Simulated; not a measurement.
# C18H22 at 3 levels of theory: results, times and hardware

C18H22 has 40 atoms, and is taken here with a charge of +1 and with spin multiplicity 2. A run at the PBE0-D4/def2-TZVP level (690 basis functions) needed 7.0 s, on one NVIDIA H100 GPU and 2 threads of an AMD EPYC 7R13 (Zen 3). Every run below took under a minute.

Neighbour distances: C–C 1.40 to 1.54 Å, C–H 1.10 Å. Single points, run with an electronic-structure code. Settings: def2-TZVP (690 functions); unrestricted; no search from other starts; density fitting. Hardware for each run: one NVIDIA H100 GPU and 2 threads of an AMD EPYC 7R13 (Zen 3).

| Method | Energy (hartree) | Wall time | Notes |
| --- | --- | --- | --- |
| PBE-D4 | −698.25223 | 4.7 s | started from an earlier run |
| PBE0-D4 | −698.32715 | 7.0 s |  |
| ωB97X-V | −698.93452 | 12 s | started from an earlier run |

No ratio to PBE-D4 is drawn for PBE0-D4 or ωB97X-V, because of different settings or a start from an earlier run.

The PBE0-D4 run was launched with `dft run in.yaml --threads 2 --pin off --events-out ev --progress --plain --max-ram 22528MiB --backend cuda --devices 0, --max-vram 18GiB`.

Each time is the wall time of a single run on a host shared with other jobs, which makes it rough. Other jobs may have used the GPU too. The program was a development build of December 2026, and later builds may differ in speed. Results belong to these settings; their convergence is not shown here.
